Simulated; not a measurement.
# GeN2H5Br: results and run times by method

GeN2H5Br (SMILES [NH2][GeH]([NH2])[Br]) has 9 atoms, and is taken here as neutral and with spin multiplicity 1. A run at the CCSD(T)/def2-TZVPP level (228 basis functions) took 4.0 min, on 4 threads of an Arm Neoverse V1. Every run below took under five minutes.

Neighbour distances: Ge–Br 2.33 Å, Ge–N 1.81 to 1.82 Å, Ge–H 1.54 Å, N–H 1.01 Å. Single points, run with an electronic-structure code. Each run used 4 threads of an Arm Neoverse V1.

| Method | Basis | Energy (hartree) | Correlation energy (hartree) | HOMO–LUMO gap (eV) | Dipole (D) | Wall time | Notes |
| --- | --- | --- | --- | --- | --- | --- | --- |
| BLYP-D4 | def2-TZVPP (228 functions) | −4763.85575 | – | 5.36 | – | 2.2 s |  |
| revPBE-D4 | def2-TZVPP (228 functions) | −4763.40343 | – | 5.50 | – | 2.2 s |  |
| B97M-V | def2-TZVPP (228 functions) | −4762.93466 | – | 6.21 | – | 10 s |  |
| r²SCAN-D4 | def2-TZVPP (228 functions) | −4763.72206 | – | 6.10 | 1.99 | 5.5 s | also forces |
| HSE06-D4 | def2-TZVPP (228 functions) | −4763.12210 | – | 7.07 | – | 4.2 s |  |
| PBE0-D4 | def2-TZVPP (228 functions) | −4763.12314 | – | 7.84 | – | 3.6 s |  |
| ωB97X-V | def2-TZVPP (228 functions) | −4763.34424 | – | 12.36 | – | 10 s |  |
| B2PLYP | def2-TZVPP (228 functions) | −4762.96648 | – | – | – | 7.0 s | 20 frozen orbitals |
| MP2 | def2-QZVPP (442 functions) | −4761.40288 | −1.57455 | – | – | 33 s | 20 frozen orbitals |
| RPA@PBE | def2-TZVPP (228 functions) | −4761.14966 | −1.48307 | – | – | 5.5 s | 20 frozen orbitals |
| CCSD(T) | def2-TZVPP (228 functions) | −4760.74904 | −1.01759 | – | – | 4.0 min | 20 frozen orbitals |

At the same numerical settings on the same kind of machine, B2PLYP/def2-TZVPP took about 3.2 times as long as BLYP-D4/def2-TZVPP, RPA@PBE/def2-TZVPP about 2.6 times and CCSD(T)/def2-TZVPP about 110 times. No ratio to BLYP-D4/def2-TZVPP is drawn for r²SCAN-D4/def2-TZVPP or MP2/def2-QZVPP, since the runs differ in settings.

The CCSD(T)/def2-TZVPP run was launched with `dft run in.yaml --threads 4 --pin off --events-out ev --progress --plain --max-ram 10444MiB`.

Each time is the wall time of a single run on a shared host, where other jobs can slow it. The times of the program are those of a development build of December 2026. Unless noted, its times include a search for a lower state from other starts. Results belong to these settings; their convergence is not shown here.
